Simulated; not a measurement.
# BSi2H6OCl at 2 levels of theory: results, times and hardware

BSi2H6OCl (SMILES [SiH3]OB[SiH2]Cl) has 11 atoms, and is taken here as neutral and with spin multiplicity 1. A run at the r²SCAN-D4/def2-SVP level (112 basis functions) took 1.6 s, on 2 threads of an Intel Xeon Platinum 8488C (Sapphire Rapids).

Neighbour distances include: Si–Cl 2.04 Å, Si–O 1.62 Å, B–Si 1.98 Å, B–O 1.31 Å. Single points, computed with an electronic-structure code. Hardware for each run: 2 threads of an Intel Xeon Platinum 8488C (Sapphire Rapids).
- r²SCAN-D4 (def2-SVP, 112 functions; no search from other starts): 1.6 s; energy −1142.41294 hartree, HOMO–LUMO gap 4.31 eV
- HF (STO-3G, 43 functions): 0.39 s; energy −1127.62593 hartree

No cost ratio is given, since the runs differ in settings.

The r²SCAN-D4/def2-SVP run was launched with `dft run input.yaml --threads 2 --pin off --max-ram 4350MiB --events-out events.jsonl --progress --plain --runs-dir runs`.

Each time is the wall time of a single run on a shared host, where other jobs can slow it. The times of the program are those of a development build of December 2026. Unless noted, its times include a search for a lower state from other starts. The results hold for the settings shown, and need not be converged.
